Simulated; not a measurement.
CH7BSeSi at 2 levels of theory: results, times and hardware

CH7BSeSi has 11 atoms, and is taken here with a charge of −1 and with spin multiplicity 2. A run at the LC-ωPBE/cc-pVTZ-DK level (235 basis functions) finished in 10 s, on 4 threads of an AMD EPYC 7R43 (Zen 3). Every run below took under five minutes.

Neighbour distances include: C–Se 1.95 Å, B–Se 1.88 Å, B–Si 2.00 Å, Si–H 1.49 Å. Single point, computed with an electronic-structure code. Settings: cc-pVTZ-DK (235 functions); unrestricted. LC-ωPBE took 10 s on 4 threads of an AMD EPYC 7R43 (Zen 3). Result: energy −2786.79924 hartree.

Another geometry was used too. Neighbour distances include: C–Se 1.80 Å, B–Se 1.73 Å, B–Si 1.84 Å, Si–H 1.37 Å. The geometry need not be a minimum. Single point, run with an electronic-structure code. Settings: aug-cc-pVTZ (362 functions); unrestricted. PBEsol took 99 s on 4 threads of an AMD EPYC 7R43 (Zen 3). Result: energy −2755.11339 hartree.

The LC-ωPBE/cc-pVTZ-DK run was launched with:
    dft run in.yaml --threads 4 --pin off --events-out ev --progress --plain --max-ram 10444MiB

Times are wall-clock times, each measured once on a shared host, where other jobs can slow it. The times of the program are those of a development build of December 2026. Unless noted, its times include a search for a lower state from other starts. Results belong to these settings; their convergence is not shown here.
